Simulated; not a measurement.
# The cost of calculations on CaB63N64

The system is a supercell of composition CaB63N64. A run at the HSE06 level (128 atoms, 1×1×1 shifted k mesh) took 58 s, on one NVIDIA H100 GPU and 4 threads of an AMD EPYC 7R13 (Zen 3), building on an earlier run.

Cell: 128 atoms, edges of 10.251 Å, angles of 60°, 5.95 Å³ per atom. Single points with forces, run with an electronic-structure code. Settings: spin-polarised; total moment held. Each run used one NVIDIA H100 GPU and 4 threads of an AMD EPYC 7R13 (Zen 3).
- PBE (plane waves to 420 eV with PAW (an earlier set); 2×2×2 shifted mesh; started from an earlier run; also populations, field gradients and analysis of states): 20 s; gap 0.26 eV, largest force 0.386 eV/Å, net moment 1.00 μB
- r²SCAN (plane waves to 500 eV with PAW (an earlier set); 1×1×1 shifted mesh): 6.5 s; gap 0.62 eV, largest force 0.121 eV/Å, net moment 1.00 μB
- HSE06 (plane waves to 420 eV with PAW (an earlier set); 1×1×1 shifted mesh; started from an earlier run; also populations, field gradients and analysis of states): 58 s; gap 1.19 eV, largest force 0.207 eV/Å, net moment 1.00 μB

No ratio to PBE is drawn for r²SCAN or HSE06, since the runs differ in settings. At one k point in this cell, the results of HSE06 may be off.

Each time is the wall time of a single run on a shared host, where other jobs can slow it. Other jobs may have used the GPU too. The times of the program are those of a development build of December 2026. With spin, its times can include a search for a lower state. Gaps lie between the cell's highest filled and lowest empty level on the k mesh. The 1×1×1 mesh is coarse, and a denser one would cost more. Results belong to these settings; their convergence is not shown here.
